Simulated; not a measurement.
The cost of calculations on C5H5NO

C5H5NO (SMILES N#CC1CC1C=O) has 12 atoms, and is taken here as neutral and with spin multiplicity 1. A run at the CCSD(T)/def2-SVP level (123 basis functions) needed 44 s, on 2 threads of an Intel Xeon at 2.5 GHz (Skylake/Cascade Lake). Every run below took under a minute.

Neighbour distances: C–O 1.22 Å, C–N 1.17 Å, C–C 1.44 to 1.54 Å, C–H 1.10 to 1.13 Å. Single points, run with an electronic-structure code. Each one ran with 2 threads of an Intel Xeon at 2.5 GHz (Skylake/Cascade Lake).

Method   Basis                       Energy (hartree)  Correlation energy (hartree)  Wall time  Notes
MP2      def2-TZVPP (287 functions)  −322.84718        −1.21500                      25 s       7 frozen orbitals
CCSD(T)  def2-SVP (123 functions)    −322.33911        −1.07315                      44 s       7 frozen orbitals

No cost ratio is given, since the runs differ in settings.

Another geometry was used too. Neighbour distances: C–O 1.20 Å, C–N 1.14 Å, C–C 1.42 to 1.53 Å, C–H 1.08 to 1.11 Å. Single point, computed with an electronic-structure code. Settings: def2-SVP (123 functions); no search from other starts. r²SCAN-D4 took 3.9 s on 2 threads of an Intel Xeon at 2.5 GHz (Skylake/Cascade Lake). Result: energy −323.03344 hartree, HOMO–LUMO gap 4.32 eV.

The CCSD(T)/def2-SVP run was launched with:
    dft run input.yaml --threads 2 --pin off --max-ram 5220MiB --events-out events.jsonl --progress --plain --runs-dir runs

Times are wall-clock times, each measured once on a host shared with other jobs, which makes it rough. The program was a development build of December 2026, and later builds may differ in speed. Unless noted, its times include a search for a lower state from other starts. Results belong to these settings; their convergence is not shown here.
